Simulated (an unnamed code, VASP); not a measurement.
# Timings for PaB: r²SCAN

The system is a crystal of composition PaB. A relaxation at fixed volume at the r²SCAN level (2 atoms, 10×10×12 k mesh) took 55 s in the unnamed code, on 2 threads of an Arm Neoverse V2.

Starting cell: 2 atoms, space group P-6m2, edges of 3.699, 3.699 and 2.983 Å, angles of 90°, 90° and 120°, 17.67 Å³ per atom. Relaxation at fixed volume, computed with the unnamed code. Further output: populations. Settings: plane waves to 500 eV with PAW; a 10×10×12 k mesh; spin-polarised. r²SCAN took 55 s on 2 threads of an Arm Neoverse V2. Result: no gap.

The cell is the same as at the start above. Single point with forces, stress, populations and fields on a grid, computed with VASP 6.6.1. Settings: plane waves to 500 eV with PAW (B, Pa); a 6×6×6 k mesh; spin-polarised; PBE. Result: no gap, pressure 0.1 GPa.

The r²SCAN run was launched with `dft run input.yaml --threads 2 --pin off --max-ram 3072MiB --backend cpu --events-out ev --progress --plain --runs-dir out`.

Each time is the wall time of a single run on a host shared with other jobs, which makes it rough. The unnamed code was a development build of December 2026, and later builds may differ in speed. With spin, its times can include a search for a lower state. Some runs may not have reached the lowest state. The results hold for the settings shown, and need not be converged.
